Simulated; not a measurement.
# MoNH at 12 levels of theory: results, times and hardware

MoNH has 3 atoms, and is taken here as neutral and with spin multiplicity 3, which need not be its ground state. A run at the CCSDT(Q)/def2-TZVPP level (101 basis functions) took 1.8 min, on one NVIDIA H100 GPU and 2 threads of an AMD EPYC 7R13 (Zen 3). Every run below took under five minutes.

Neighbour distances: Mo–N 1.67 Å, N–H 1.01 Å. Single points, run with an electronic-structure code. Settings: core potential.

| Method | Basis | Energy (hartree) | Correlation energy (hartree) | Wall time | Hardware | Notes |
| --- | --- | --- | --- | --- | --- | --- |
| PBE | def2-TZVPP (101 functions) | −123.44970 | – | 11 s | 1 × NVIDIA H100 + 2 threads, AMD EPYC 7R13 (Zen 3) | unrestricted |
| B97M-V | def2-TZVPP (101 functions) | −123.46940 | – | 19 s | 1 × NVIDIA H100 + 2 threads, AMD EPYC 7R13 (Zen 3) | unrestricted |
| r²SCAN | def2-TZVPP (101 functions) | −123.48326 | – | 12 s | 1 × NVIDIA H100 + 2 threads, AMD EPYC 7R13 (Zen 3) | unrestricted |
| HF | def2-TZVPP (101 functions) | −122.52168 | – | 11 s | 1 thread, AMD EPYC 7R13 (Zen 3) | unrestricted |
| B3LYP | def2-TZVPP (101 functions) | −123.50914 | – | 7.0 s | 1 × NVIDIA H100 + 2 threads, AMD EPYC 7R13 (Zen 3) | unrestricted |
| PBE0 | def2-TZVPP (101 functions) | −123.40238 | – | 10 s | 1 × NVIDIA H100 + 2 threads, AMD EPYC 7R13 (Zen 3) | unrestricted |
| ωB97M-V | def2-TZVPP (101 functions) | −123.36723 | – | 8.5 s | 1 × NVIDIA H100 + 2 threads, AMD EPYC 7R13 (Zen 3) | unrestricted |
| B2PLYP | def2-TZVPP (101 functions) | −123.26764 | – | 8.5 s | 1 × NVIDIA H100 + 2 threads, AMD EPYC 7R13 (Zen 3) | 5 frozen orbitals; unrestricted |
| MP2 | def2-SVP (50 functions) | −122.73711 | −0.34502 | 0.15 s | 1 thread, Arm Neoverse V2 | 5 frozen orbitals; restricted open-shell; no search from other starts; density fitting |
| RPA@PBE | def2-TZVPP (101 functions) | −123.08951 | −0.62567 | 15 s | 1 × NVIDIA H100 + 2 threads, AMD EPYC 7R13 (Zen 3) | 5 frozen orbitals; unrestricted |
| CCSD(T) | def2-TZVPP (101 functions) | −122.92054 | −0.43774 | 23 s | 1 × NVIDIA H100 + 2 threads, AMD EPYC 7R13 (Zen 3) | 5 frozen orbitals; restricted open-shell |
| CCSDT(Q) | def2-TZVPP (101 functions) | −122.92110 | −0.43830 | 1.8 min | 1 × NVIDIA H100 + 2 threads, AMD EPYC 7R13 (Zen 3) | 5 frozen orbitals; restricted open-shell |

No ratio to PBE/def2-TZVPP is drawn for the higher levels, because of different hardware or settings or searches for a lower state. ⟨S²⟩ of the unrestricted determinant reaches 3.20, against 2.00 for a pure spin state. CCSDT(Q)/def2-TZVPP lies 0.56 millihartree below CCSD(T)/def2-TZVPP. The T1 diagnostic reaches 0.061, so coupled cluster is less dependable here than usual.

The CCSDT(Q)/def2-TZVPP run was launched with `dft run in.yaml --threads 2 --pin off --events-out ev --progress --plain --max-ram 24576MiB --backend cuda --devices 0, --max-vram 18GiB`.

Times are wall-clock times, each measured once on a shared host, where other jobs can slow it. Other jobs may have used the GPU too. The times of the program are those of a development build of December 2026. Unless noted, its times include a search for a lower state from other starts. The results hold for the settings shown, and need not be converged.
